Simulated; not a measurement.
# How long does CCSD(T) take for C2H7FSSi?

C2H7FSSi (SMILES CC(S)[SiH2]F) has 12 atoms, and is taken here as neutral and with spin multiplicity 1. A run at the CCSD(T)/def2-TZVPP level (275 basis functions) took 3.6 min, on 4 threads of an Arm Neoverse V1. Every run below took under five minutes.

Neighbour distances include: Si–F 1.61 Å, C–S 1.82 Å, Si–C 1.87 Å, C–C 1.52 Å. Single points, computed with an electronic-structure code. Each one ran with 4 threads of an Arm Neoverse V1.

| Method | Basis | Energy (hartree) | Correlation energy (hartree) | HOMO–LUMO gap (eV) | Dipole (D) | Wall time | Notes |
| --- | --- | --- | --- | --- | --- | --- | --- |
| LDA | def2-TZVPP (275 functions) | −864.18211 | – | 5.01 | – | 1.6 s |  |
| BLYP-D4 | def2-TZVPP (275 functions) | −868.07203 | – | 5.04 | – | 2.5 s |  |
| B97M-V | def2-TZVPP (275 functions) | −867.90805 | – | 5.62 | – | 12 s |  |
| r²SCAN-D4 | def2-TZVPP (275 functions) | −867.97495 | – | 5.65 | 1.09 | 6.0 s | also forces |
| HSE06-D4 | def2-TZVPP (275 functions) | −867.64545 | – | 6.44 | – | 4.1 s |  |
| PBE0-D4 | def2-TZVPP (275 functions) | −867.66929 | – | 7.22 | – | 3.8 s |  |
| ωB97X-V | def2-TZVPP (275 functions) | −867.95748 | – | 11.64 | – | 9.5 s |  |
| PBE-QIDH | def2-TZVPP (275 functions) | −867.47241 | – | – | – | 7.0 s | 13 frozen orbitals |
| MP2 | def2-QZVPP (521 functions) | −866.88764 | −0.97717 | – | – | 28 s | 13 frozen orbitals |
| RPA@PBE | def2-TZVPP (275 functions) | −867.32453 | −1.50697 | – | – | 6.5 s | 13 frozen orbitals |
| CCSD(T) | def2-TZVPP (275 functions) | −866.87520 | −0.99391 | – | – | 3.6 min | 13 frozen orbitals |

At the same numerical settings on the same kind of machine, PBE-QIDH/def2-TZVPP took about 4.2 times as long as LDA/def2-TZVPP, RPA@PBE/def2-TZVPP about 3.9 times and CCSD(T)/def2-TZVPP about 130 times. No ratio to LDA/def2-TZVPP is drawn for r²SCAN-D4/def2-TZVPP or MP2/def2-QZVPP, since the runs differ in settings.

The CCSD(T)/def2-TZVPP run was launched with `dft run in.yaml --threads 4 --pin off --events-out ev --progress --plain --max-ram 10444MiB`.

Each time is the wall time of a single run on a host shared with other jobs, which makes it rough. The times of the program are those of a development build of December 2026. Unless noted, its times include a search for a lower state from other starts. Results belong to these settings; their convergence is not shown here.
